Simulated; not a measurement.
Timings for As2S: PBE, CCSD(T) and more

As2S has 3 atoms, and is taken here as neutral and with spin multiplicity 1. A run at the CCSD(T)/def2-TZVPP level (138 basis functions) needed 12 s, on 4 threads of an Arm Neoverse N1, building on an earlier run. Every run below took under a minute.

Neighbour distances: As–As 2.10 Å, As–S 2.01 Å. Single points, run with an electronic-structure code. Settings: no search from other starts; started from an earlier run. Hardware for each run: 4 threads of an Arm Neoverse N1.

Method     Basis                       Energy (hartree)  Correlation energy (hartree)  HOMO–LUMO gap (eV)  Dipole (D)  Wall time  Notes
PBE-D4     def2-TZVP (133 functions)   −4869.13103       –                             2.85                1.23        1.6 s      also forces
revPBE-D4  def2-TZVP (133 functions)   −4869.54536       –                             2.86                –           1.4 s
r²SCAN-D4  def2-TZVP (133 functions)   −4869.91443       –                             3.10                –           3.7 s
PBE0-D4    def2-TZVP (133 functions)   −4869.27375       –                             4.38                –           2.3 s
ωB97X-V    def2-TZVP (133 functions)   −4869.45574       –                             8.18                –           5.5 s
CCSD(T)    def2-TZVPP (138 functions)  −4866.65239       −0.73337                      –                   –           12 s       23 frozen orbitals

No ratio to PBE-D4/def2-TZVP is drawn for the higher levels, since the runs differ in settings.

The CCSD(T)/def2-TZVPP run was launched with:
    dft run in.yaml --threads 4 --pin off --events-out ev --progress --plain --max-ram 3916MiB

Each time is the wall time of a single run on a shared host, where other jobs can slow it. The times of the program are those of a development build of December 2026. The results hold for the settings shown, and need not be converged.
